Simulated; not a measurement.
# Ge2S4: results and run times by method

Ge2S4 has 6 atoms, and is taken here with a charge of −1 and with spin multiplicity 2. A run at the RPA@PBE/def2-TZVPD level (292 basis functions) needed 18 s, on 4 threads of an Arm Neoverse V2, building on an earlier run.

Neighbour distances: Ge–S 2.27 to 2.41 Å, S–S 2.02 Å. Single points, run with an electronic-structure code. Settings: unrestricted; no search from other starts.

| Method | Basis | Energy (hartree) | Correlation energy (hartree) | Wall time | Hardware | Notes |
| --- | --- | --- | --- | --- | --- | --- |
| BLYP-D4 | def2-TZVPD (292 functions) | −5747.21628 | – | 12 s | 4 threads, Arm Neoverse V2 | started from an earlier run |
| PBE-D4 | def2-TZVPD (292 functions) | −5745.78256 | – | 13 s | 4 threads, Arm Neoverse V1 | started from an earlier run |
| r²SCAN-D4 | def2-TZVPD (292 functions) | −5746.93658 | – | 25 s | 4 threads, Arm Neoverse V2 | started from an earlier run |
| HF | STO-3G (72 functions) | −5676.18567 | – | 1.3 s | 4 threads, Arm Neoverse V2 |  |
| PBE0-D4 | def2-TZVPD (292 functions) | −5745.99155 | – | 26 s | 4 threads, Arm Neoverse V2 | started from an earlier run |
| r²SCAN0-D4 | def2-TZVPD (292 functions) | −5746.87005 | – | 39 s | 4 threads, Arm Neoverse V2 | started from an earlier run |
| r²SCANh-D4 | def2-TZVPD (292 functions) | −5746.90891 | – | 40 s | 4 threads, Arm Neoverse V2 | started from an earlier run |
| MP2 | def2-TZVPD (292 functions) | −5742.24226 | −1.14635 | 24 s | 4 threads, Arm Neoverse V2 | 38 frozen orbitals; started from an earlier run |
| RPA@PBE | def2-TZVPD (292 functions) | −5742.80973 | −1.83391 | 18 s | 4 threads, Arm Neoverse V2 | 38 frozen orbitals; started from an earlier run |

No ratio to PBE-D4/def2-TZVPD is drawn for the higher levels, since the runs differ in hardware. The highest filled level lies above zero in at least one run, where the extra charge is then held only by the finite basis.

The RPA@PBE/def2-TZVPD run was launched with `dft run in.yaml --threads 4 --pin off --events-out ev --progress --plain --max-ram 4787MiB`.

Each time is the wall time of a single run on a shared host, where other jobs can slow it. The times of the program are those of a development build of December 2026. Results belong to these settings; their convergence is not shown here.
